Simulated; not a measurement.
# Be4TeS3 at 4 levels of theory: results, times and hardware

The system is a crystal of composition Be4TeS3. A run at the HSE06 level (8 atoms, 6×6×6 k mesh) took 13 min, on 4 threads of an Arm Neoverse N1.

Cell: 8 atoms, space group R3m, edges of 11.900 Å, angles of 17.4°, 16.39 Å³ per atom. Single points with forces, stress and bands on a path, run with an electronic-structure code. Settings: no spin polarisation. Each run used 4 threads of an Arm Neoverse N1.
- PBE (plane waves to 420 eV with PAW; 8×8×8 mesh; also fields on a grid): 22 s; gap 0.92 eV, pressure 0.3 GPa, largest force 0.041 eV/Å
- r²SCAN (plane waves to 500 eV with PAW; 8×8×8 mesh): 27 s; gap 1.21 eV, pressure 0.0 GPa, largest force 0.003 eV/Å
- HSE06 (plane waves to 420 eV with PAW; 6×6×6 mesh): 13 min; gap 1.58 eV, pressure −0.9 GPa, largest force 0.026 eV/Å
- PBE0 (plane waves to 420 eV with PAW; 6×6×6 mesh): 13 min; gap 2.26 eV, pressure −0.9 GPa, largest force 0.028 eV/Å

No ratio to PBE is drawn for r²SCAN, HSE06 or PBE0, since the runs differ in settings.

Starting cell: 8 atoms, space group R3m, edges of 11.920 Å, angles of 17.4°, 16.46 Å³ per atom. Relaxation of cell and atoms, run with an electronic-structure code. Further output: fields on a grid. Settings: plane waves to 500 eV with PAW; an 8×8×8 k mesh; no spin polarisation. r²SCAN took 1.8 min on 4 threads of an Arm Neoverse N1. Result: relaxed volume 16.39 Å³/atom, gap 1.21 eV.

The HSE06 run was launched with `dft run input.yaml --threads 4 --pin off --max-ram 5529MiB --backend cpu --events-out ev --progress --plain --runs-dir out`.

Times are wall-clock times, each measured once on a host shared with other jobs, which makes it rough. The times of the program are those of a development build of December 2026. Gaps are read on the k mesh, which can miss the band edges. Results belong to these settings; their convergence is not shown here.
